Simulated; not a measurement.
# What PBE and CCSD(T) cost for PbO2

PbO2 has 3 atoms, and is taken here with a charge of −1 and with spin multiplicity 2. A run at the CCSD(T)/def2-TZVPD level (136 basis functions) needed 20 s, on 4 threads of an Arm Neoverse V1, building on an earlier run. Every run below took under a minute.

Neighbour distances: Pb–O 2.09 Å, O–O 1.53 Å. Single points, run with an electronic-structure code. Settings: def2-TZVPD (136 functions); unrestricted; core potential. Each one ran with 4 threads of an Arm Neoverse V1.
- PBE-D4 (no search from other starts; started from an earlier run): 1.2 s; energy −343.22546 hartree
- r²SCAN-D4 (no search from other starts; started from an earlier run): 3.1 s; energy −343.35326 hartree
- PBE0-D4: 1.9 s; energy −343.16708 hartree
- CCSD(T) (6 frozen orbitals; no search from other starts; started from an earlier run): 20 s; energy −342.41124 hartree, correlation energy −0.89525 hartree

No ratio to PBE-D4 is drawn for r²SCAN-D4, PBE0-D4 or CCSD(T), because of different settings or a start from an earlier run. The highest filled level lies above zero in at least one run, where the extra charge is then held only by the finite basis.

The CCSD(T) run was launched with `dft run in.yaml --threads 4 --pin off --events-out ev --progress --plain --max-ram 3916MiB`.

Each time is the wall time of a single run on a host shared with other jobs, which makes it rough. The program was a development build of December 2026, and later builds may differ in speed. Unless noted, its times include a search for a lower state from other starts. The results hold for the settings shown, and need not be converged.
